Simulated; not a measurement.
# The cost of calculations on CuSiPH4

CuSiPH4 has 7 atoms, and is taken here as neutral and with spin multiplicity 1. A run at the r²SCAN-D4/def2-SVP level (87 basis functions) took 6.9 s, on 1 thread of an AMD EPYC (Zen 3). Every run below took under ten seconds.

Neighbour distances: Si–P 2.23 Å, Cu–H 1.56 to 1.58 Å, P–H 1.39 to 1.40 Å. No bond of normal length joins CuH2 and SiPH2, which come within 2.40 Å. Single points, computed with an electronic-structure code. Hardware for each run: 1 thread of an AMD EPYC (Zen 3).
- r²SCAN-D4 (def2-SVP, 87 functions; no search from other starts): 6.9 s; energy −2273.13834 hartree
- HF (STO-3G, 40 functions): 6.7 s; energy −2244.95762 hartree

No ratio is drawn from the two times, since the runs differ in settings. A busy host probably lengthened the run of HF/STO-3G.

The r²SCAN-D4/def2-SVP run was launched with `dft run input.yaml --threads 1 --pin off --max-ram 2610MiB --events-out events.jsonl --progress --plain --runs-dir runs`.

Each time is the wall time of a single run on a host shared with other jobs, which makes it rough. The times of the program are those of a development build of December 2026. Unless noted, its times include a search for a lower state from other starts. Results belong to these settings; their convergence is not shown here.
